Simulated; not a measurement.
# The cost of calculations on Nb2S2

Nb2S2 has 4 atoms, and is taken here as neutral and with spin multiplicity 5, which need not be its ground state. A run at the RPA@PBE/def2-TZVP level (154 basis functions) took 7.5 s, on 4 threads of an Arm Neoverse V1, building on an earlier run. Every run below took under a minute.

Neighbour distances: Nb–Nb 2.53 Å, Nb–S 2.37 Å. Single points, computed with an electronic-structure code. Settings: unrestricted; no search from other starts. Each one ran with 4 threads of an Arm Neoverse V1.

| Method | Basis | Energy (hartree) | Correlation energy (hartree) | Wall time | Notes |
| --- | --- | --- | --- | --- | --- |
| PBE-D4 | def2-TZVP (154 functions) | −910.14617 | – | 4.5 s | core potential; started from an earlier run |
| revPBE-D4 | def2-TZVP (154 functions) | −910.40304 | – | 4.5 s | core potential; started from an earlier run |
| B97M-V | def2-TZVP (154 functions) | −910.22228 | – | 24 s | core potential; started from an earlier run |
| r²SCAN-D4 | def2-TZVP (154 functions) | −910.43354 | – | 27 s | core potential; started from an earlier run |
| HF | STO-3G (72 functions) | −8218.48262 | – | 3.2 s |  |
| HSE06-D4 | def2-TZVP (154 functions) | −910.10491 | – | 17 s | core potential; started from an earlier run |
| LC-ωPBE | def2-TZVP (154 functions) | −910.15673 | – | 20 s | core potential; started from an earlier run |
| PBE0-D4 | def2-TZVP (154 functions) | −910.11923 | – | 18 s | core potential; started from an earlier run |
| MP2 | def2-TZVP (154 functions) | −908.88700 | −0.97783 | 8.5 s | 10 frozen orbitals; core potential; started from an earlier run |
| RPA@PBE | def2-TZVP (154 functions) | −909.36848 | −1.59390 | 7.5 s | 10 frozen orbitals; core potential; started from an earlier run |

No ratio to PBE-D4/def2-TZVP is drawn for the higher levels, because of a start from an earlier run. ⟨S²⟩ of the unrestricted determinant reaches 7.09, against 6.00 for a pure spin state.

The RPA@PBE/def2-TZVP run was launched with `dft run in.yaml --threads 4 --pin off --events-out ev --progress --plain --max-ram 3916MiB`.

Times are wall-clock times, each measured once on a host shared with other jobs, which makes it rough. The program was a development build of December 2026, and later builds may differ in speed. The results hold for the settings shown, and need not be converged.
